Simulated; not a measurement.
# Timings for AlNO2: r²SCAN, PBE0 and more

AlNO2 (SMILES O=N[O][Al]) has 4 atoms, and is taken here as neutral and with spin multiplicity 3, which need not be its ground state. A run at the PBE0/def2-TZVPD level (160 basis functions) took 17 s, on 1 thread of an AMD EPYC (Zen 3). Every run below took under a minute.

Neighbour distances: Al–O 1.64 Å, N–O 1.23 to 1.37 Å. Single points, computed with an electronic-structure code. Settings: unrestricted. Each run used 1 thread of an AMD EPYC (Zen 3).

| Method | Basis | Energy (hartree) | Wall time | Notes |
| --- | --- | --- | --- | --- |
| r²SCAN-D4 | def2-SVP (60 functions) | −447.12864 | 7.5 s | no search from other starts |
| HF | STO-3G (24 functions) | −440.34575 | 2.1 s |  |

No cost ratio is given, since the runs differ in settings. A busy host probably lengthened the run of HF/STO-3G.

Another geometry was used too. Neighbour distances: Al–O 1.78 Å, N–O 1.18 to 1.44 Å. Single point, run with an electronic-structure code. Settings: def2-TZVPD (160 functions); unrestricted. PBE0 took 17 s on 1 thread of an AMD EPYC (Zen 3). Result: energy −447.24836 hartree.

The PBE0/def2-TZVPD run was launched with `dft run input.yaml --threads 1 --pin off --max-ram 2610MiB --events-out events.jsonl --progress --plain --runs-dir runs`.

Times are wall-clock times, each measured once on a host shared with other jobs, which makes it rough. The program was a development build of December 2026, and later builds may differ in speed. Unless noted, its times include a search for a lower state from other starts. Results belong to these settings; their convergence is not shown here.
